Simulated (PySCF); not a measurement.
# Timings for CmH8O4: TPSSh and CAM-B3LYP

CmH8O4 has 13 atoms, and is taken here with a charge of +3 and with spin multiplicity 8, which need not be its ground state. A run at the CAM-B3LYP level (183 basis functions) needed 32 s in PySCF, on 4 threads of an Intel Xeon Platinum 8259CL (Cascade Lake), building on an earlier run.

Neighbour distances: Cm–O 2.33 Å, O–H 0.98 Å. Single points with forces, run with PySCF 2.14.0. Settings: Cm Stuttgart RSC 1997 with ECP60, O def2-SVP, H def2-SVP (183 functions); unrestricted; density fitting; started from an earlier run. Each one ran with 4 threads of an Intel Xeon Platinum 8259CL (Cascade Lake).
- CAM-B3LYP: 32 s; energy −943.39921 hartree
- TPSSh: 39 s; energy −943.34189 hartree

No ratio is drawn from the two times, because of a start from an earlier run.

The CAM-B3LYP run was launched with `OMP_NUM_THREADS=4 python run.py`.

Each time is the wall time of a single run on a host shared with other jobs, which makes it rough. The results hold for the settings shown, and need not be converged.
